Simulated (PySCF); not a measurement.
# What ωB97X and PBE0 cost for C6H6N

C6H6N (SMILES Cc1[c-]ccnc1) has 13 atoms, and is taken here with a charge of −1 and with spin multiplicity 1. An NMR calculation at the PBE0/pcSseg-1 level (149 basis functions) finished in 17 s in PySCF, on 1 thread of an Intel Xeon Platinum 8175M (Skylake).

Neighbour distances: C–N 1.34 Å, C–C 1.40 to 1.51 Å, C–H 1.10 to 1.11 Å. NMR calculation, run with PySCF 2.14.0 (with in-house routines). Settings: pcSseg-1 (149 functions); density fitting. PBE0 took 17 s on 1 thread of an Intel Xeon Platinum 8175M (Skylake). Result: mean C shielding 38.2 ppm, mean H shielding 26.30 ppm, HOMO–LUMO gap 4.35 eV.

The geometry is the same as above. Single point, run with PySCF 2.14.0 (with in-house routines). Settings: ma-def2-TZVP (281 functions); density fitting. ωB97X-D3(BJ) took 24 s on 1 thread of an Intel Xeon Platinum 8175M (Skylake). Result: energy −287.19415 hartree, HOMO–LUMO gap 6.35 eV.

Times are wall-clock times, each measured once on a host shared with other jobs, which makes it rough. The results hold for the settings shown, and need not be converged.
